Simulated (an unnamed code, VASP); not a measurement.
# Timings for CeCuSn: PBE, r²SCAN and more

The system is a crystal of composition CeCuSn. A run at the r²SCAN level (6 atoms, 6×6×3 k mesh) finished in the unnamed code, on 1 thread of an Intel Xeon 6975P-C (Granite Rapids), building on an earlier run.

Cell: 6 atoms, space group P6_3/mmc, edges of 4.583, 4.583 and 7.865 Å, angles of 90°, 90° and 120°, 23.84 Å³ per atom. Single points with forces, stress and fields on a grid, run with VASP 6.6.1. Settings: plane waves to 600 eV with PAW (Ce, Cu, Sn_d).

| Method | k mesh | Gap (eV) | Pressure (GPa) | Net moment (μB) | Wall time | Hardware | Notes |
| --- | --- | --- | --- | --- | --- | --- | --- |
| PBE+U | 6×6×3 | none | −1.1 | 0.02 | 15 min | 1 MPI rank, Intel Xeon 6975P-C (Granite Rapids) | U = 3.4 eV on Ce, 6.7 eV on Cu; spin-polarised; also populations |
| PBEsol | 6×6×2 | none | −4.9 | – | 3.6 min | 1 MPI rank, AMD EPYC (Zen 5) | no spin polarisation |

No ratio is drawn from the two times, since the runs differ in hardware and settings.

Another cell: 6 atoms, space group P6_3/mmc, edges of 4.539, 4.539 and 7.790 Å, angles of 90°, 90° and 60°, 23.17 Å³ per atom. Single point with forces, stress, bands on a path, DOS, Bader charges, populations and fields on a grid, computed with the unnamed code. Settings: plane waves to 500 eV with PAW; a 6×6×3 k mesh; no spin polarisation; started from an earlier run; r²SCAN on 1 thread of an Intel Xeon 6975P-C (Granite Rapids). Result: no gap, pressure 0.1 GPa.

The r²SCAN run was launched with `dft run input.yaml --threads 1 --pin off --max-ram 2560MiB --backend cpu --events-out ev --progress --plain --runs-dir out`.

Each time is the wall time of a single run on a host shared with other jobs, which makes it rough. The unnamed code was a development build of December 2026. Some runs may not have reached the lowest state. The results hold for the settings shown, and need not be converged.
